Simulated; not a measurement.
# Si3H2: results and run times by method

Si3H2 has 5 atoms, and is taken here as neutral and with spin multiplicity 3, which need not be its ground state. A run at the PBE0-D4/def2-TZVPD level (147 basis functions) needed 3.6 s, on 4 threads of an Arm Neoverse V1. Every run below took under ten seconds.

Neighbour distances: Si–Si 2.23 to 2.45 Å, Si–H 1.51 to 1.53 Å. Single points, computed with an electronic-structure code. Settings: def2-TZVPD (147 functions); unrestricted; no search from other starts. Each run used 4 threads of an Arm Neoverse V1.

| Method | Energy (hartree) | Wall time | Notes |
| --- | --- | --- | --- |
| PBE-D4 | −869.13537 | 1.9 s | started from an earlier run |
| r²SCAN-D4 | −869.48811 | 5.0 s | started from an earlier run |
| PBE0-D4 | −869.20535 | 3.6 s |  |

No ratio to PBE-D4 is drawn for r²SCAN-D4 or PBE0-D4, because of different settings or a start from an earlier run.

The PBE0-D4 run was launched with `dft run in.yaml --threads 4 --pin off --events-out ev --progress --plain --max-ram 3916MiB`.

Times are wall-clock times, each measured once on a host shared with other jobs, which makes it rough. The times of the program are those of a development build of December 2026. Results belong to these settings; their convergence is not shown here.
